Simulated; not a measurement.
# What r²SCAN and CCSD(T) cost for C2H10B2S

C2H10B2S has 15 atoms, and is taken here as neutral and with spin multiplicity 1. A run at the CCSD(T)/def2-SVP level (124 basis functions) took 22 s, on 2 threads of an AMD EPYC 7R43 (Zen 3).

Neighbour distances include: C–S 1.81 Å, B–S 1.91 to 1.93 Å, B–C 1.59 Å, B–B 1.97 Å. Single points, computed with an electronic-structure code. Each run used 2 threads of an AMD EPYC 7R43 (Zen 3).
- MP2 (def2-TZVPP, 306 functions; 9 frozen orbitals): 15 s; energy −529.31148 hartree, correlation energy −0.79222 hartree
- CCSD(T) (def2-SVP, 124 functions; 9 frozen orbitals): 22 s; energy −528.97543 hartree, correlation energy −0.73526 hartree

No ratio is drawn from the two times, since the runs differ in settings.

Another geometry was used too. Neighbour distances include: C–S 1.83 Å, B–S 1.91 to 1.92 Å, B–C 1.60 Å, B–B 2.06 Å. Single point, run with an electronic-structure code. Settings: def2-SVP (124 functions); no search from other starts. r²SCAN-D4 took 4.5 s on 2 threads of an AMD EPYC 7R43 (Zen 3). Result: energy −529.80391 hartree.

The CCSD(T)/def2-SVP run was launched with `dft run input.yaml --threads 2 --pin off --max-ram 4350MiB --events-out events.jsonl --progress --plain --runs-dir runs`.

Each time is the wall time of a single run on a shared host, where other jobs can slow it. The times of the program are those of a development build of December 2026. Unless noted, its times include a search for a lower state from other starts. Results belong to these settings; their convergence is not shown here.
